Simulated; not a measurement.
# C3H7N3Si at 2 levels of theory: results, times and hardware

C3H7N3Si (SMILES [SiH3]Nc1cn[nH]c1) has 14 atoms, and is taken here as neutral and with spin multiplicity 1. A run at the r²SCAN-D4/def2-SVP level (137 basis functions) finished in 1.8 s, on 4 threads of an Arm Neoverse V1. Every run below took under ten seconds.

Neighbour distances include: Si–N 1.72 Å, N–N 1.33 Å, C–N 1.32 to 1.38 Å, C–C 1.38 to 1.41 Å. Single points, computed with an electronic-structure code. Each one ran with 4 threads of an Arm Neoverse V1.
- r²SCAN-D4 (def2-SVP, 137 functions; no search from other starts): 1.8 s; energy −571.78201 hartree
- HF (STO-3G, 46 functions): 0.18 s; energy −563.08436 hartree

No ratio is drawn from the two times, since the runs differ in settings.

The r²SCAN-D4/def2-SVP run was launched with `dft run input.yaml --threads 4 --pin off --max-ram 7830MiB --events-out events.jsonl --progress --plain --runs-dir runs`.

Times are wall-clock times, each measured once on a host shared with other jobs, which makes it rough. The program was a development build of December 2026, and later builds may differ in speed. Unless noted, its times include a search for a lower state from other starts. The results hold for the settings shown, and need not be converged.
